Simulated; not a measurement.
# The cost of calculations on Na3S2

Na3S2 has 5 atoms, and is taken here as neutral and with spin multiplicity 2. A run at the CCSD(T)/def2-TZVP level (170 basis functions) took 6.5 min, on 4 threads of an Arm Neoverse V2, building on an earlier run. Every run below took under ten minutes.

Neighbour distances: S–S 2.28 Å, Na–S 2.66 to 2.68 Å, Na–Na 3.66 Å. Single points, computed with an electronic-structure code. Settings: unrestricted; no search from other starts. Each one ran with 4 threads of an Arm Neoverse V2.

| Method | Basis | Energy (hartree) | Correlation energy (hartree) | Dipole (D) | Wall time | Notes |
| --- | --- | --- | --- | --- | --- | --- |
| PBE-D4 | def2-TZVP (170 functions) | −1282.72297 | – | 1.28 | 4.0 s | started from an earlier run; also forces |
| r²SCAN-D4 | def2-TZVP (170 functions) | −1283.26123 | – | – | 10 s | started from an earlier run |
| HF | STO-3G (45 functions) | −1265.68398 | – | – | 0.15 s |  |
| BHLYP-D4 | def2-TZVP (170 functions) | −1283.37535 | – | – | 7.0 s | started from an earlier run |
| CAM-B3LYP-D4 | def2-TZVP (170 functions) | −1283.39102 | – | – | 7.0 s | started from an earlier run |
| PBE0-D4 | def2-TZVP (170 functions) | −1282.82354 | – | – | 6.0 s | started from an earlier run |
| RPA@PBE | def2-TZVP (170 functions) | −1282.07241 | −1.36082 | – | 6.0 s | 13 frozen orbitals; started from an earlier run |
| CCSD(T) | def2-TZVP (170 functions) | −1281.69038 | −0.93286 | – | 6.5 min | 13 frozen orbitals; started from an earlier run |

No ratio to PBE-D4/def2-TZVP is drawn for the higher levels, since the runs differ in settings.

The CCSD(T)/def2-TZVP run was launched with `dft run in.yaml --threads 4 --pin off --events-out ev --progress --plain --max-ram 4787MiB`.

Each time is the wall time of a single run on a host shared with other jobs, which makes it rough. The times of the program are those of a development build of December 2026. The results hold for the settings shown, and need not be converged.
